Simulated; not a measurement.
Sr31O33 at 2 levels of theory: results, times and hardware

The system is a supercell of composition Sr31O33 with a charge of −2 per cell. A run at the HSE06 level (64 atoms, 1×1×1 shifted k mesh) needed 25 s, on one NVIDIA GB300 GPU and 8 threads of an Arm Neoverse V2. Every run below took under a minute.

Cell: 64 atoms, edges of 10.245 Å, angles of 90°, 16.80 Å³ per atom. Single point with forces, populations and analysis of states, run with an electronic-structure code. Settings: plane waves to 420 eV with PAW; a 1×1×1 shifted k mesh; no spin polarisation; symmetry off. HSE06 took 25 s on one NVIDIA GB300 GPU and 8 threads of an Arm Neoverse V2. Result: gap 4.85 eV, largest force 0.448 eV/Å.

Starting cell: 64 atoms, edges of 10.245 Å, angles of 90°, 16.80 Å³ per atom. Its atoms' positions may differ from those above. Relaxation of the atoms, computed with an electronic-structure code. Further output: populations. Settings: plane waves to 420 eV with PAW; a 1×1×1 shifted k mesh; no spin polarisation; symmetry off. PBEsol took 15 s on one NVIDIA GB300 GPU and 8 threads of an Arm Neoverse V2. Result: gap 3.24 eV.

The HSE06 run was launched with:
    dft run in.yaml --threads 8 --pin off --max-ram 118750MiB --runs-dir r --events-out ev --progress --plain --backend cuda --devices 0,

Each time is the wall time of a single run on a host shared with other jobs, which makes it rough. Other jobs may have used the GPU too. The times of the program are those of a development build of December 2026. Gaps lie between the cell's highest filled and lowest empty level on the k mesh. Results belong to these settings; their convergence is not shown here.
